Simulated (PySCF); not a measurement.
# C6H12O2S: results and run times by method

C6H12O2S (SMILES COC1CC(SC)CO1) has 21 atoms, and is taken here as neutral and with spin multiplicity 1. An NMR calculation at the WP04/6-31G* level (154 basis functions) needed 23 s in PySCF, on 1 thread of an Intel Xeon Platinum 8488C (Sapphire Rapids). Every run below took under a minute.

Neighbour distances: C–S 1.82 Å, C–O 1.40 to 1.42 Å, C–C 1.53 Å, C–H 1.08 to 1.10 Å. NMR calculation, computed with PySCF 2.14.0 (with in-house routines). Settings: 6-31G* (154 functions); density fitting. WP04 took 23 s on 1 thread of an Intel Xeon Platinum 8488C (Sapphire Rapids). Result: mean C shielding 128.8 ppm, mean H shielding 29.66 ppm, HOMO–LUMO gap 6.50 eV.

Another geometry was used too. Neighbour distances: C–S 1.81 to 1.82 Å, C–O 1.41 to 1.42 Å, C–C 1.54 Å, C–H 1.09 to 1.10 Å. Single point, computed with PySCF 2.14.0 (with in-house routines). Settings: def2-SVP (190 functions); density fitting. revPBE took 29 s on 1 thread of an Intel Xeon Platinum 8488C (Sapphire Rapids). Result: energy −783.87111 hartree, HOMO–LUMO gap 5.52 eV, dipole 1.13 D.

Times are wall-clock times, each measured once on a host shared with other jobs, which makes it rough. The results hold for the settings shown, and need not be converged.
